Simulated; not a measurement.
# C2H6Se: results and run times by method

C2H6Se has 9 atoms, and is taken here with a charge of −1 and with spin multiplicity 2. A run at the B3LYP/def2-TZVP level (146 basis functions) took 8.1 s, on 1 thread of an Arm Neoverse V2. Every run below took under a minute.

Neighbour distances: C–Se 1.97 Å, C–H 1.09 to 1.11 Å. No bond of normal length joins CH3 and CH3Se, which come within 2.88 Å. Single points, run with an electronic-structure code. Settings: def2-TZVP (146 functions); unrestricted. Hardware for each run: 1 thread of an Arm Neoverse V2.

| Method | Energy (hartree) | Wall time |
| --- | --- | --- |
| PBE | −2480.88595 | 8.7 s |
| HF | −2479.05126 | 11 s |
| B3LYP | −2481.41317 | 8.1 s |

No ratio to PBE is drawn for B3LYP, because of searches for a lower state.

The B3LYP run was launched with `dft run molecule.yaml --threads 1 --pin off --max-ram 3480MiB --events-out events.jsonl --progress --plain --runs-dir runs`.

Each time is the wall time of a single run on a shared host, where other jobs can slow it. The program was a development build of December 2026, and later builds may differ in speed. Unless noted, its times include a search for a lower state from other starts. Results belong to these settings; their convergence is not shown here.
